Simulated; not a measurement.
# NbTe2 at 3 levels of theory: results, times and hardware

NbTe2 has 3 atoms, and is taken here as neutral and with spin multiplicity 2. A run at the PBE0-D4/def2-TZVP level (140 basis functions) needed 4.5 s, on 4 threads of an Arm Neoverse V2, building on an earlier run. Every run below took under ten seconds.

Neighbour distances: Nb–Te 2.46 Å. Single points, computed with an electronic-structure code. Settings: def2-TZVP (140 functions); unrestricted; no search from other starts; core potential; started from an earlier run. Each run used 4 threads of an Arm Neoverse V2.
- PBE-D4: 2.8 s; energy −593.09359 hartree
- r²SCAN-D4: 8.0 s; energy −593.31230 hartree
- PBE0-D4: 4.5 s; energy −593.07956 hartree

No ratio to PBE-D4 is drawn for r²SCAN-D4 or PBE0-D4, because of a start from an earlier run.

The PBE0-D4 run was launched with `dft run in.yaml --threads 4 --pin off --events-out ev --progress --plain --max-ram 3916MiB`.

Each time is the wall time of a single run on a host shared with other jobs, which makes it rough. The program was a development build of December 2026, and later builds may differ in speed. The results hold for the settings shown, and need not be converged.
